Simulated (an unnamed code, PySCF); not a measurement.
What r²SCAN and CCSD(T) cost for C4H10B2O2

C4H10B2O2 (SMILES BOB1CCC(C)O1) has 18 atoms, and is taken here as neutral and with spin multiplicity 1. A run at the CCSD(T)/def2-SVP level (162 basis functions) took 67 s in the unnamed code, on 4 threads of an Arm Neoverse V1.

Neighbour distances include: C–O 1.45 Å, B–O 1.33 to 1.37 Å, C–C 1.51 to 1.54 Å, B–C 1.58 Å. Single points, run with the unnamed code. Each run used 4 threads of an Arm Neoverse V1.

Method   Basis                       Energy (hartree)  Correlation energy (hartree)  Wall time  Notes
MP2      def2-TZVPP (388 functions)  −358.01146        −1.33800                      13 s       8 frozen orbitals
CCSD(T)  def2-SVP (162 functions)    −357.46202        −1.19084                      67 s       8 frozen orbitals

No ratio is drawn from the two times, since the runs differ in settings.

Another geometry was used too. Neighbour distances include: C–O 1.42 Å, B–O 1.30 to 1.37 Å, C–C 1.53 to 1.54 Å, B–C 1.61 Å. NMR calculation with field gradients, run with PySCF 2.14.0 (with in-house routines). Settings: pcSseg-1 (186 functions); density fitting; PBE0. Result: mean C shielding 149.1 ppm, mean H shielding 29.20 ppm, HOMO–LUMO gap 7.64 eV.

Neighbour distances include: C–O 1.42 Å, B–O 1.30 to 1.37 Å, C–C 1.53 to 1.54 Å, B–C 1.61 Å. Single point, computed with the unnamed code. Settings: def2-SVP (162 functions); no search from other starts. r²SCAN-D4 took 2.5 s on 4 threads of an Arm Neoverse V1. Result: energy −358.25164 hartree.

The CCSD(T)/def2-SVP run was launched with:
    dft run input.yaml --threads 4 --pin off --max-ram 7830MiB --events-out events.jsonl --progress --plain --runs-dir runs

Each time is the wall time of a single run on a shared host, where other jobs can slow it. The times of the unnamed code are those of a development build of December 2026. Unless noted, its times include a search for a lower state from other starts. Results belong to these settings; their convergence is not shown here.
